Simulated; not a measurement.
The cost of calculations on CH4ClGaSe

CH4ClGaSe has 8 atoms, and is taken here with a charge of +1 and with spin multiplicity 2. A run at the MP2/def2-QZVPP level (425 basis functions) finished in 16 s, on one NVIDIA H100 GPU and 2 threads of an AMD EPYC 7R13 (Zen 3). Every run below took under a minute.

Neighbour distances include: Ga–Se 2.30 Å, Ga–Cl 2.15 Å, C–Se 1.96 Å, Ga–H 1.55 Å. Single points, run with an electronic-structure code. Settings: unrestricted.

Method     Basis                       Energy (hartree)  Correlation energy (hartree)  Wall time  Hardware                                            Notes
PBE-D4     def2-TZVPP (225 functions)  −4826.01802       –                             13 s       2 threads, AMD EPYC 7R13 (Zen 3)
r²SCAN-D4  def2-TZVPP (225 functions)  −4826.83396       –                             25 s       2 threads, AMD EPYC 7R13 (Zen 3)
B3LYP-D4   def2-TZVPP (225 functions)  −4827.02140       –                             21 s       2 threads, AMD EPYC 7R13 (Zen 3)
PBE0-D4    def2-TZVPP (225 functions)  −4826.17597       –                             16 s       2 threads, AMD EPYC 7R13 (Zen 3)
ωB97M-V    def2-TZVPP (225 functions)  −4826.61742       –                             38 s       2 threads, AMD EPYC 7R13 (Zen 3)
B2PLYP     def2-TZVPP (225 functions)  −4825.99360       –                             20 s       2 threads, AMD EPYC 7R13 (Zen 3)                    24 frozen orbitals
MP2        def2-TZVPP (225 functions)  −4823.43704       −0.82116                      28 s       2 threads, AMD EPYC 7R13 (Zen 3)                    24 frozen orbitals
MP2        def2-QZVPP (425 functions)  −4824.11707       −1.39860                      16 s       1 × NVIDIA H100 + 2 threads, AMD EPYC 7R13 (Zen 3)  24 frozen orbitals

No ratio to PBE-D4/def2-TZVPP is drawn for the higher levels, because of different hardware or settings or searches for a lower state.

The MP2/def2-QZVPP run was launched with:
    dft run in.yaml --threads 2 --pin off --events-out ev --progress --plain --max-ram 32768MiB --backend cuda --devices 0, --max-vram 18GiB

Each time is the wall time of a single run on a shared host, where other jobs can slow it. Other jobs may have used the GPU too. The times of the program are those of a development build of December 2026. Unless noted, its times include a search for a lower state from other starts. The results hold for the settings shown, and need not be converged.
